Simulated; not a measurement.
# The cost of calculations on ScTlTe2

The system is a crystal of composition ScTlTe2. A run at the r²SCAN level (8 atoms, 6×6×2 k mesh) needed 22 s, on 2 threads of an Arm Neoverse V2.

Cell: 8 atoms, space group P4/nmm, edges of 4.220, 4.220 and 14.450 Å, angles of 90°, 32.16 Å³ per atom. Single points with forces, stress and bands on a path, run with an electronic-structure code. Settings: a 6×6×2 k mesh; no spin polarisation. Hardware for each run: 2 threads of an Arm Neoverse V2.

| Method | Basis | Gap (eV) | Pressure (GPa) | Largest force (eV/Å) | Wall time |
| --- | --- | --- | --- | --- | --- |
| PBE | PAW, 420 eV | none | 0.4 | 0.076 | 11 s |
| r²SCAN | PAW, 500 eV | none | 0.0 | 0.003 | 22 s |

No ratio is drawn from the two times, since the runs differ in settings.

Starting cell: 8 atoms, space group P4/nmm, edges of 4.137, 4.137 and 13.910 Å, angles of 90°, 29.75 Å³ per atom. Relaxation of cell and atoms, run with an electronic-structure code. Settings: plane waves to 500 eV with PAW; a 6×6×2 k mesh; no spin polarisation. r²SCAN+rVV10 took 5.8 min on 4 threads of an Intel Xeon at 2.5 GHz (Skylake/Cascade Lake). Result: relaxed volume 31.23 Å³/atom, no gap.

The r²SCAN run was launched with `dft run input.yaml --threads 2 --pin off --max-ram 3686MiB --backend cpu --events-out ev --progress --plain --runs-dir out`.

Times are wall-clock times, each measured once on a shared host, where other jobs can slow it. The times of the program are those of a development build of December 2026. The results hold for the settings shown, and need not be converged.
